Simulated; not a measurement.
# How long does r²SCAN take for RbAl11O17?

The system is a periodic cell of composition RbAl11O17. A run at the r²SCAN level (58 atoms, 5×5×1 k mesh) finished in 2.5 min, on 1 thread of an Arm Neoverse V2. Every run below took under five minutes.

Cell: 58 atoms, space group P6_3/mmc, edges of 5.593, 5.593 and 22.838 Å, angles of 90°, 90° and 120°, 10.67 Å³ per atom. Single points with forces and stress, computed with an electronic-structure code. Settings: no spin polarisation.
- PBE (plane waves to 420 eV with PAW; 6×6×1 mesh): 4.8 s on 4 threads of an AMD EPYC 9R45 (Zen 5); gap 5.01 eV, pressure 6.1 GPa, largest force 0.402 eV/Å
- r²SCAN (plane waves to 500 eV with PAW; 5×5×1 mesh; also populations and field gradients): 2.5 min on 1 thread of an Arm Neoverse V2; gap 5.74 eV, pressure 0.5 GPa, largest force 0.033 eV/Å

No ratio is drawn from the two times, since the runs differ in hardware and settings.

The r²SCAN run was launched with `dft run input.yaml --threads 1 --pin off --max-ram 2560MiB --backend cpu --events-out ev --progress --plain --runs-dir out`.

Times are wall-clock times, each measured once on a shared host, where other jobs can slow it. The program was a development build of December 2026, and later builds may differ in speed. Gaps are read on the k mesh, which can miss the band edges. The results hold for the settings shown, and need not be converged.
